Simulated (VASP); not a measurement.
# What PBE and r²SCAN cost for BeLa3InS7

The system is a periodic cell of composition BeLa3InS7. A run at the r²SCAN level (24 atoms, 3×3×5 k mesh) needed 12 min in VASP, on one NVIDIA H100 GPU and 1 MPI rank on an AMD EPYC 7R13 (Zen 3).

Cell: 24 atoms, space group P6_3, edges of 10.245, 10.245 and 6.153 Å, angles of 90°, 90° and 120°, 23.31 Å³ per atom. Single points with forces, stress and field gradients, run with VASP 6.6.1. Settings: plane waves to 520 eV with PAW (Be, In_d, La, S); a 3×3×5 k mesh; no spin polarisation.

| Method | Gap (eV) | Pressure (GPa) | Largest force (eV/Å) | Wall time | Hardware | Notes |
| --- | --- | --- | --- | --- | --- | --- |
| PBE+U | 1.58 | 0.4 | 0.087 | 2.9 min | 1 × NVIDIA H100 + 4 MPI ranks, AMD EPYC 7R13 (Zen 3) | U = 3 eV on La |
| r²SCAN | 1.93 | −0.6 | 0.212 | 12 min | 1 × NVIDIA H100 + 1 MPI rank, AMD EPYC 7R13 (Zen 3) |  |

No cost ratio is given, since the runs differ in hardware and settings. From PBE+U to r²SCAN the gap goes from 1.58 to 1.93 eV. The time of r²SCAN includes a first step with PBE, which took 76 s. A busy host probably lengthened the runs of PBE+U and r²SCAN.

Each step of the r²SCAN run was launched with `mpirun -np 1 vasp_std > vasp.out`.

Times are wall-clock times, each measured once on a shared host, where other jobs can slow it. Other jobs may have used the GPU too. Gaps are read on the k mesh, which can miss the band edges. The results hold for the settings shown, and need not be converged.
